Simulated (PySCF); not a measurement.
# CH5Ge2NO: results and run times by method

CH5Ge2NO (SMILES N#[C][GeH2][O][GeH3]) has 10 atoms, and is taken here as neutral and with spin multiplicity 1. An NMR calculation at the B3LYP/pcSseg-1 level (158 basis functions) needed 17 s in PySCF, on 1 thread of an Arm Neoverse V2. Every run below took under a minute.

Neighbour distances: Ge–O 1.76 to 1.79 Å, Ge–C 1.94 Å, C–N 1.16 Å, Ge–H 1.53 to 1.54 Å. NMR calculations, run with PySCF 2.14.0 (with in-house routines). Settings: pcSseg-1 (158 functions); density fitting.

| Method | Mean C shielding (ppm) | Mean H shielding (ppm) | HOMO–LUMO gap (eV) | Wall time | Hardware |
| --- | --- | --- | --- | --- | --- |
| OPBE | 68.9 | 25.93 | 5.41 | 22 s | 1 thread, Arm Neoverse V2 |
| PBE | 60.9 | 25.72 | 5.18 | 22 s | 1 thread, Arm Neoverse V2 |
| B3LYP | 56.7 | 26.12 | 7.15 | 17 s | 1 thread, Arm Neoverse V2 |
| PBE0 | 60.0 | 25.99 | 7.60 | 17 s | 1 thread, Arm Neoverse V1 |

At the same numerical settings on the same kind of machine, B3LYP took about 0.77 times as long as PBE. A ratio under one can come from fewer iterations or a quieter host. No ratio to PBE is drawn for PBE0, since the runs differ in hardware.

Times are wall-clock times, each measured once on a host shared with other jobs, which makes it rough. Results belong to these settings; their convergence is not shown here.
